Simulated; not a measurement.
# The cost of calculations on MgHSe

MgHSe has 3 atoms, and is taken here with a charge of +1 and with spin multiplicity 1. A run at the CCSD(T)/def2-QZVPP level (182 basis functions) took 78 s, on 1 thread of an Arm Neoverse V1. Every run below took under five minutes.

Neighbour distances: Mg–Se 2.43 Å, Mg–H 1.69 Å. Single points, run with an electronic-structure code.

| Method | Basis | Energy (hartree) | Correlation energy (hartree) | Wall time | Hardware | Notes |
| --- | --- | --- | --- | --- | --- | --- |
| PBE | cc-pVDZ (50 functions) | −2601.36782 | – | 39 s | 1 thread, Arm Neoverse N1 | unrestricted |
| r²SCAN | cc-pVDZ (50 functions) | −2601.81473 | – | 89 s | 1 thread, Arm Neoverse N1 | unrestricted; also forces |
| HF | cc-pVDZ (50 functions) | −2599.71611 | – | 6.5 s | 1 thread, Arm Neoverse N1 | unrestricted |
| B3LYP | cc-pVDZ (50 functions) | −2601.91264 | – | 33 s | 1 thread, Arm Neoverse N1 | unrestricted |
| ωB97M-V | cc-pVDZ (50 functions) | −2601.70645 | – | 70 s | 1 thread, Arm Neoverse N1 | unrestricted; also forces |
| ωB97X-V | cc-pVDZ (50 functions) | −2601.59428 | – | 52 s | 1 thread, Arm Neoverse N1 | unrestricted |
| PBE-QIDH | cc-pVDZ (50 functions) | −2600.99351 | – | 20 s | 1 thread, Arm Neoverse N1 | 19 frozen orbitals; unrestricted |
| MP2 | cc-pVDZ (50 functions) | −2599.81143 | −0.09532 | 9.0 s | 1 thread, Arm Neoverse N1 | 19 frozen orbitals; unrestricted |
| RPA@PBE | cc-pVDZ (50 functions) | −2599.93096 | −0.26327 | 32 s | 1 thread, Arm Neoverse N1 | 19 frozen orbitals; unrestricted |
| CCSD(T) | cc-pVDZ (50 functions) | −2599.80929 | −0.15154 | 9.5 s | 1 thread, Arm Neoverse N1 | 19 frozen orbitals; also forces |
| CCSD(T) | def2-QZVPP (182 functions) | −2599.94834 | −0.20272 | 78 s | 1 thread, Arm Neoverse V1 | 19 frozen orbitals |

No ratio to PBE/cc-pVDZ is drawn for the higher levels, because of different hardware or settings or searches for a lower state. ⟨S²⟩ of the unrestricted determinant reaches 1.02, against 0.00 for a pure spin state.

The CCSD(T)/def2-QZVPP run was launched with `dft run in.yaml --threads 1 --pin off --events-out ev --progress --plain --max-ram 2393MiB`.

Times are wall-clock times, each measured once on a host shared with other jobs, which makes it rough. The times of the program are those of a development build of December 2026. Unless noted, its times include a search for a lower state from other starts. Results belong to these settings; their convergence is not shown here.
